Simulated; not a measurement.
# What HF and r²SCAN cost for C3H10BFO2

C3H10BFO2 has 17 atoms, and is taken here as neutral and with spin multiplicity 1. A run at the r²SCAN-D4/def2-SVP level (148 basis functions) took 1.9 s, on 4 threads of an Arm Neoverse V1.

Neighbour distances include: C–F 1.38 Å, C–O 1.36 to 1.41 Å, B–O 1.40 Å, C–H 1.09 to 1.10 Å. No bond of normal length joins C2H6O and CH4BFO, which come within 1.89 Å. Single points, run with an electronic-structure code. Each one ran with 4 threads of an Arm Neoverse V1.

| Method | Basis | Energy (hartree) | Wall time | Notes |
| --- | --- | --- | --- | --- |
| r²SCAN-D4 | def2-SVP (148 functions) | −394.96566 | 1.9 s | no search from other starts |
| HF | STO-3G (45 functions) | −388.17337 | 0.20 s |  |

No cost ratio is given, since the runs differ in settings.

The r²SCAN-D4/def2-SVP run was launched with `dft run input.yaml --threads 4 --pin off --max-ram 7830MiB --events-out events.jsonl --progress --plain --runs-dir runs`.

Each time is the wall time of a single run on a shared host, where other jobs can slow it. The program was a development build of December 2026, and later builds may differ in speed. Unless noted, its times include a search for a lower state from other starts. The results hold for the settings shown, and need not be converged.
